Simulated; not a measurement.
# Cs2Cu3F at 2 levels of theory: results, times and hardware

The system is a crystal of composition Cs2Cu3F. A run at the r²SCAN level (6 atoms, 6×6×4 k mesh) needed 58 s, on 1 thread of an Arm Neoverse N1. Every run below took under five minutes.

Cell: 6 atoms, space group P-3m1, edges of 4.733, 4.733 and 9.695 Å, angles of 90°, 90° and 120°, 31.35 Å³ per atom. Single points with forces and stress, computed with an electronic-structure code. Settings: a 6×6×4 k mesh; no spin polarisation. Each one ran with 1 thread of an Arm Neoverse N1.
- PBE (plane waves to 420 eV with PAW; also bands on a path, DOS, Bader charges, populations and fields on a grid): 2.6 min; no gap, pressure 0.0 GPa, largest force 0.000 eV/Å
- r²SCAN (plane waves to 500 eV with PAW): 58 s; no gap, pressure −1.3 GPa, largest force 0.044 eV/Å

No ratio is drawn from the two times, since the runs differ in settings.

The r²SCAN run was launched with `dft run input.yaml --threads 1 --pin off --max-ram 2560MiB --backend cpu --events-out ev --progress --plain --runs-dir out`.

Times are wall-clock times, each measured once on a shared host, where other jobs can slow it. The times of the program are those of a development build of December 2026. The results hold for the settings shown, and need not be converged.
